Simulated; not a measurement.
# Timings for Si127Bi: PBEsol and r²SCAN

The system is a supercell of composition Si127Bi with a charge of +2 per cell. A run at the r²SCAN level (128 atoms, 1×1×1 shifted k mesh) took 18 s, on one NVIDIA GB200 GPU and 8 threads of an Arm Neoverse V2. Every run below took under a minute.

Cell: 128 atoms, edges of 15.366 Å, angles of 60°, 20.04 Å³ per atom. Single point with forces, populations and analysis of states, run with an electronic-structure code. Settings: plane waves to 500 eV with PAW; a 1×1×1 shifted k mesh; spin-polarised; symmetry off. r²SCAN took 18 s on one NVIDIA GB200 GPU and 8 threads of an Arm Neoverse V2. Result: no gap, largest force 0.077 eV/Å, net moment 0.03 μB.

Starting cell: 128 atoms, edges of 15.366 Å, angles of 60°, 20.04 Å³ per atom. Its atoms' positions may differ from those above. Relaxation of the atoms, computed with an electronic-structure code. Further output: populations. Settings: plane waves to 420 eV with PAW; a 1×1×1 shifted k mesh; spin-polarised; symmetry off. PBEsol took 9.7 s on one NVIDIA GB200 GPU and 8 threads of an Arm Neoverse V2. Result: no gap.

The r²SCAN run was launched with `dft run in.yaml --threads 8 --pin off --max-ram 118750MiB --runs-dir r --events-out ev --progress --plain --backend cuda --devices 0, --max-vram 170GiB`.

Times are wall-clock times, each measured once on a host shared with other jobs, which makes it rough. Other jobs may have used the GPU too. The times of the program are those of a development build of December 2026. With spin, its times can include a search for a lower state. The 1×1×1 mesh is coarse, and a denser one would cost more. Some runs may not have reached the lowest state. Results belong to these settings; their convergence is not shown here.
